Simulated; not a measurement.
# HgF2: results and run times by method

The system is a periodic cell of composition HgF2. A relaxation of cell and atoms at the r²SCAN+rVV10 level (6 atoms, 8×8×4 k mesh) finished in 59 s, on 2 threads of an AMD EPYC 7R13 (Zen 3). Every run below took under a minute.

Starting cell: 6 atoms, edges of 3.903, 3.903 and 6.821 Å, angles of 106.7°, 106.7° and 60.1°, 14.16 Å³ per atom. Relaxation of cell and atoms, run with an electronic-structure code. Further output: fields on a grid. Settings: plane waves to 500 eV with PAW; an 8×8×4 k mesh; no spin polarisation. r²SCAN+rVV10 took 59 s on 2 threads of an AMD EPYC 7R13 (Zen 3). Result: relaxed volume 14.02 Å³/atom, gap 1.44 eV.

Starting cell: 3 atoms, edges of 3.255, 3.255 and 5.554 Å, angles of 106.9°, 106.9° and 60°, 16.00 Å³ per atom. Relaxation of cell and atoms, run with an electronic-structure code. Settings: plane waves to 420 eV with PAW; a 6×6×4 k mesh; no spin polarisation. PBE took 44 s on 1 thread of an Intel Xeon Platinum 8488C (Sapphire Rapids). Result: relaxed volume 15.03 Å³/atom, gap 0.89 eV.

The r²SCAN+rVV10 run was launched with `dft run input.yaml --threads 2 --pin off --max-ram 29491MiB --backend cpu --events-out ev --progress --plain --runs-dir out`.

Each time is the wall time of a single run on a host shared with other jobs, which makes it rough. The program was a development build of December 2026, and later builds may differ in speed. Gaps are read on the k mesh, which can miss the band edges. Results belong to these settings; their convergence is not shown here.
